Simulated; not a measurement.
# What PBE and RPA@PBE cost for Ag2Br

Ag2Br has 3 atoms, and is taken here with a charge of +1 and with spin multiplicity 5, which need not be its ground state. A run at the RPA@PBE/def2-TZVP level (128 basis functions) needed 23 s, on 4 threads of an Arm Neoverse V1, building on an earlier run. Every run below took under a minute.

Neighbour distances: Ag–Br 2.78 Å. Single points, computed with an electronic-structure code. Settings: unrestricted; no search from other starts. Hardware for each run: 4 threads of an Arm Neoverse V1.

| Method | Basis | Energy (hartree) | Correlation energy (hartree) | Wall time | Notes |
| --- | --- | --- | --- | --- | --- |
| PBE-D4 | def2-TZVP (128 functions) | −2867.34022 | – | 13 s | core potential; started from an earlier run |
| r²SCAN-D4 | def2-TZVP (128 functions) | −2867.77352 | – | 16 s | core potential; started from an earlier run |
| HF | STO-3G (72 functions) | −12837.75930 | – | 3.2 s |  |
| HSE06-D4 | def2-TZVP (128 functions) | −2867.37421 | – | 6.0 s | core potential; started from an earlier run |
| ωB97M-V | def2-TZVP (128 functions) | −2867.37525 | – | 29 s | core potential; started from an earlier run |
| ωB97X-V | def2-TZVP (128 functions) | −2867.35747 | – | 16 s | core potential; started from an earlier run |
| PBE-QIDH | def2-TZVP (128 functions) | −2866.77836 | – | 9.5 s | 9 frozen orbitals; core potential; started from an earlier run |
| RPA@PBE | def2-TZVP (128 functions) | −2865.80257 | −1.67221 | 23 s | 9 frozen orbitals; core potential; started from an earlier run |

No ratio to PBE-D4/def2-TZVP is drawn for the higher levels, because of a start from an earlier run.

The RPA@PBE/def2-TZVP run was launched with `dft run in.yaml --threads 4 --pin off --events-out ev --progress --plain --max-ram 3916MiB`.

Times are wall-clock times, each measured once on a shared host, where other jobs can slow it. The program was a development build of December 2026, and later builds may differ in speed. Results belong to these settings; their convergence is not shown here.
